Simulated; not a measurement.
N2H4O2 at 2 levels of theory: results, times and hardware

N2H4O2 (SMILES NONO) has 8 atoms, and is taken here as neutral and with spin multiplicity 1. A run at the r²SCAN-D4/def2-SVP level (76 basis functions) finished in 1.4 s, on 1 thread of an Arm Neoverse V2. Every run below took under ten seconds.

Neighbour distances: N–O 1.37 to 1.44 Å, O–H 0.97 Å, N–H 1.02 Å. Single points, computed with an electronic-structure code. Each one ran with 1 thread of an Arm Neoverse V2.

Method     Basis                    Energy (hartree)  Wall time  Notes
r²SCAN-D4  def2-SVP (76 functions)  −261.85439        1.4 s      no search from other starts
HF         STO-3G (24 functions)    −257.37364        0.10 s

No ratio is drawn from the two times, since the runs differ in settings.

The r²SCAN-D4/def2-SVP run was launched with:
    dft run input.yaml --threads 1 --pin off --max-ram 2610MiB --events-out events.jsonl --progress --plain --runs-dir runs

Each time is the wall time of a single run on a host shared with other jobs, which makes it rough. The program was a development build of December 2026, and later builds may differ in speed. Unless noted, its times include a search for a lower state from other starts. Results belong to these settings; their convergence is not shown here.
